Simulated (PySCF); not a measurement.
CH8GeMgOSi: results and run times by method

CH8GeMgOSi has 13 atoms, and is taken here with a charge of +2 and with spin multiplicity 1. An NMR calculation at the PBE0/pcSseg-1 level (155 basis functions) took 30 s in PySCF, on 1 thread of an Arm Neoverse N1. Every run below took under a minute.

Neighbour distances include: Ge–Si 2.44 Å, Mg–Ge 2.82 Å, Ge–O 1.93 Å, Mg–O 1.88 Å. NMR calculation, computed with PySCF 2.14.0 (with in-house routines). Settings: pcSseg-1 (155 functions); density fitting. PBE0 took 30 s on 1 thread of an Arm Neoverse N1. Result: mean C shielding 115.8 ppm, mean H shielding 26.16 ppm, HOMO–LUMO gap 4.21 eV.

The geometry is the same as above. Single point, computed with PySCF 2.14.0 (with in-house routines). Settings: def2-TZVP (227 functions); density fitting. M06-2X took 50 s on 1 thread of an Arm Neoverse N1. Result: energy −2684.04217 hartree, HOMO–LUMO gap 5.92 eV.

Each time is the wall time of a single run on a shared host, where other jobs can slow it. Results belong to these settings; their convergence is not shown here.
